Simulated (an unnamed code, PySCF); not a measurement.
What CCSD(T) cost for TiHOF3

TiHOF3 (SMILES [OH][Ti]([F])([F])[F]) has 6 atoms, and is taken here as neutral and with spin multiplicity 1. A run at the CCSD(T)/def2-TZVPP level (202 basis functions) took 1.9 min in the unnamed code, on 4 threads of an Arm Neoverse V2.

Neighbour distances: Ti–F 1.75 Å, Ti–O 1.76 Å, O–H 0.96 Å. Single points, computed with the unnamed code. Hardware for each run: 4 threads of an Arm Neoverse V2.

Method        Basis                       Energy (hartree)  Correlation energy (hartree)  HOMO–LUMO gap (eV)  Dipole (D)  Wall time  Notes
LDA           def2-TZVPP (202 functions)  −1220.84053       –                             5.26                –           1.4 s
revPBE-D4     def2-TZVPP (202 functions)  −1225.08178       –                             5.30                –           1.6 s
B97M-V        def2-TZVPP (202 functions)  −1224.94138       –                             5.81                –           7.0 s
r²SCAN-D4     def2-TZVPP (202 functions)  −1225.11338       –                             5.75                2.47        3.8 s      also forces
CAM-B3LYP-D4  def2-TZVPP (202 functions)  −1225.22990       –                             10.70               –           2.5 s
HSE06-D4      def2-TZVPP (202 functions)  −1224.69080       –                             7.24                –           2.4 s
PBE0-D4       def2-TZVPP (202 functions)  −1224.71428       –                             8.04                –           2.1 s
PBE-QIDH      def2-TZVPP (202 functions)  −1224.54916       –                             –                   –           4.0 s      9 frozen orbitals
MP2           def2-QZVPP (351 functions)  −1224.18901       −1.54988                      –                   –           8.0 s      9 frozen orbitals
RPA@PBE       def2-TZVPP (202 functions)  −1224.61873       −2.14449                      –                   –           3.9 s      9 frozen orbitals
CCSD(T)       def2-TZVPP (202 functions)  −1224.08199       −1.47548                      –                   –           1.9 min    9 frozen orbitals

With matching settings and hardware, PBE-QIDH/def2-TZVPP took about 2.8 times as long as LDA/def2-TZVPP, RPA@PBE/def2-TZVPP about 2.7 times and CCSD(T)/def2-TZVPP about 81 times. No ratio to LDA/def2-TZVPP is drawn for r²SCAN-D4/def2-TZVPP or MP2/def2-QZVPP, since the runs differ in settings.

Neighbour distances: Ti–F 1.75 Å, Ti–O 1.76 Å, O–H 0.96 Å. Single points, computed with PySCF 2.14.0. Settings: def2-TZVPP (202 functions); density fitting. Each run used 2 threads of an Intel Xeon 6975P-C (Granite Rapids).

Method     Energy (hartree)  Correlation energy (hartree)  HOMO–LUMO gap (eV)  Dipole (D)  Notes
PBE-D4     −1224.72700       –                             5.27                2.40
r²SCAN-D4  −1225.11357       –                             5.73                2.44
B3LYP-D4   −1225.30833       –                             7.42                2.48
B2PLYP     −1224.92121       –                             –                   –           9 frozen orbitals
MP2        −1224.02961       −1.42323                      –                   –           9 frozen orbitals
CCSD(T)    −1224.08260       −1.47623                      –                   –           9 frozen orbitals

MP2 gives 96 % of the correlation energy of CCSD(T).

The CCSD(T)/def2-TZVPP (unnamed code) run was launched with:
    dft run in.yaml --threads 4 --pin off --events-out ev --progress --plain --max-ram 10444MiB

Each time is the wall time of a single run on a host shared with other jobs, which makes it rough. The times of the unnamed code are those of a development build of December 2026. Unless noted, its times include a search for a lower state from other starts. The results hold for the settings shown, and need not be converged.
